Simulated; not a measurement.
# Timings for C5H9N: PBE, CCSD(T) and more

C5H9N has 15 atoms, and is taken here as neutral and with spin multiplicity 1. A run at the CCSD(T)/def2-SVP level (129 basis functions) needed 8.1 s, on 8 threads of an Arm Neoverse V2. Every run below took under ten seconds.

Neighbour distances: C–N 1.31 to 1.49 Å, C–C 1.51 to 1.55 Å, C–H 1.10 to 1.11 Å. Single points, computed with an electronic-structure code. Settings: def2-SVP (129 functions). Each one ran with 8 threads of an Arm Neoverse V2.

| Method | Energy (hartree) | Correlation energy (hartree) | Wall time | Notes |
| --- | --- | --- | --- | --- |
| BLYP | −250.30857 | – | 0.67 s |  |
| PBE | −250.11114 | – | 0.64 s |  |
| r²SCAN | −250.28852 | – | 1.3 s |  |
| HF | −248.77884 | – | 0.28 s |  |
| B3LYP | −250.44779 | – | 0.76 s |  |
| PBE0-D4 | −250.15792 | – | 0.77 s |  |
| ωB97M-V | −250.31881 | – | 2.9 s |  |
| B2PLYP | −250.15705 | – | 1.4 s | 6 frozen orbitals |
| MP2 | −249.62136 | −0.84250 | 0.58 s | 6 frozen orbitals |
| RPA@PBE | −250.11792 | −1.38700 | 1.4 s | 6 frozen orbitals |
| CCSD(T) | −249.71892 | −0.94007 | 8.1 s | 6 frozen orbitals |

On like hardware and at like settings, ωB97M-V took about 2.2 times as long as r²SCAN, and RPA@PBE about as long. No ratio to r²SCAN is drawn for the other higher levels, because of different settings or a very short run. MP2 gives 90 % of the correlation energy of CCSD(T).

The CCSD(T) run was launched with `dft run run.yaml --threads 8 --pin off --max-ram 17400MiB --events-out events.jsonl --progress --plain --runs-dir runs`.

Times are wall-clock times, each measured once on a shared host, where other jobs can slow it. The program was a development build of December 2026, and later builds may differ in speed. Unless noted, its times include a search for a lower state from other starts. The results hold for the settings shown, and need not be converged.
